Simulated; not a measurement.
CsAsH4 at 2 levels of theory: results, times and hardware

The system is a crystal of composition CsAsH4. A relaxation of cell and atoms at the r²SCAN+rVV10 level (6 atoms, 6×6×6 k mesh) finished in 2.5 min, on 2 threads of an Arm Neoverse V2. Every run below took under five minutes.

Starting cell: 6 atoms, space group I-4m2, edges of 5.978 Å, angles of 121.4°, 121.4° and 87.6°, 24.61 Å³ per atom. Relaxation of cell and atoms, run with an electronic-structure code. Further output: fields on a grid. Settings: plane waves to 500 eV with PAW; a 6×6×6 k mesh; no spin polarisation. r²SCAN+rVV10 took 2.5 min on 2 threads of an Arm Neoverse V2. Result: relaxed volume 24.73 Å³/atom, gap 1.40 eV.

Starting cell: 6 atoms, space group I-4, edges of 5.486 Å, angles of 122.7°, 122.7° and 85.4°, 18.61 Å³ per atom. Relaxation of cell and atoms, computed with an electronic-structure code. Settings: plane waves to 420 eV with PAW; a 6×6×6 k mesh; no spin polarisation. PBEsol took 54 s on 2 threads of an Arm Neoverse V2. Result: relaxed volume 24.61 Å³/atom, gap 1.13 eV.

The r²SCAN+rVV10 run was launched with:
    dft run input.yaml --threads 2 --pin off --max-ram 2211MiB --backend cpu --events-out ev --progress --plain --runs-dir out

Each time is the wall time of a single run on a shared host, where other jobs can slow it. The program was a development build of December 2026, and later builds may differ in speed. Gaps are read on the k mesh, which can miss the band edges. The results hold for the settings shown, and need not be converged.
